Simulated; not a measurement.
WCo3 at 2 levels of theory: results, times and hardware

The system is a crystal of composition WCo3. A relaxation of cell and atoms at the r²SCAN level (8 atoms, 4×4×4 k mesh) needed 68 s, on 1 thread of an Intel Xeon 6975P-C (Granite Rapids). Every run below took under five minutes.

Starting cell: 8 atoms, space group Pm-3n, edges of 4.522 Å, angles of 90°, 11.56 Å³ per atom. Relaxations of cell and atoms, computed with an electronic-structure code. Further output: populations. Settings: a 4×4×4 k mesh; spin-polarised. Hardware for each run: 1 thread of an Intel Xeon 6975P-C (Granite Rapids).

Method  Basis        Relaxed volume (Å³/atom)  Gap (eV)  Net moment (μB)  Wall time
PBE     PAW, 420 eV  12.10                     none      5.62             33 s
r²SCAN  PAW, 500 eV  11.84                     none      5.81             68 s

No ratio is drawn from the two times, since the runs differ in settings.

The r²SCAN run was launched with:
    dft run input.yaml --threads 1 --pin off --max-ram 2560MiB --backend cpu --events-out ev --progress --plain --runs-dir out

Each time is the wall time of a single run on a host shared with other jobs, which makes it rough. The times of the program are those of a development build of December 2026. Some runs may not have reached the lowest state. Results belong to these settings; their convergence is not shown here.
